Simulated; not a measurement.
# Timings for Ba8BeHf8O24: PBEsol and HSE06

The system is a supercell of composition Ba8BeHf8O24 with a charge of +2 per cell. A run at the HSE06 level (41 atoms, 1×1×1 shifted k mesh) needed 2.8 min, on 7 threads of an Arm Neoverse V2. Every run below took under five minutes.

Cell: 41 atoms, edges of 8.315 Å, angles of 90°, 14.02 Å³ per atom. Single point with forces, populations and analysis of states, run with an electronic-structure code. Settings: plane waves to 420 eV with PAW; a 1×1×1 shifted k mesh; no spin polarisation; symmetry off. HSE06 took 2.8 min on 7 threads of an Arm Neoverse V2. Result: gap 6.05 eV, largest force 0.324 eV/Å.

Starting cell: 41 atoms, edges of 8.315 Å, angles of 90°, 14.02 Å³ per atom. Its atoms' positions may differ from those above. Relaxation of the atoms, computed with an electronic-structure code. Further output: populations. Settings: plane waves to 420 eV with PAW; a 1×1×1 shifted k mesh; no spin polarisation; symmetry off. PBEsol took 24 s on 8 threads of an AMD EPYC 9R45 (Zen 5). Result: gap 4.38 eV.

The HSE06 run was launched with `dft run in.yaml --threads 7 --pin off --max-ram 13300MiB --runs-dir r --events-out ev --progress --plain`.

Each time is the wall time of a single run on a shared host, where other jobs can slow it. The times of the program are those of a development build of December 2026. Gaps lie between the cell's highest filled and lowest empty level on the k mesh. The 1×1×1 mesh is coarse, and a denser one would cost more. The results hold for the settings shown, and need not be converged.
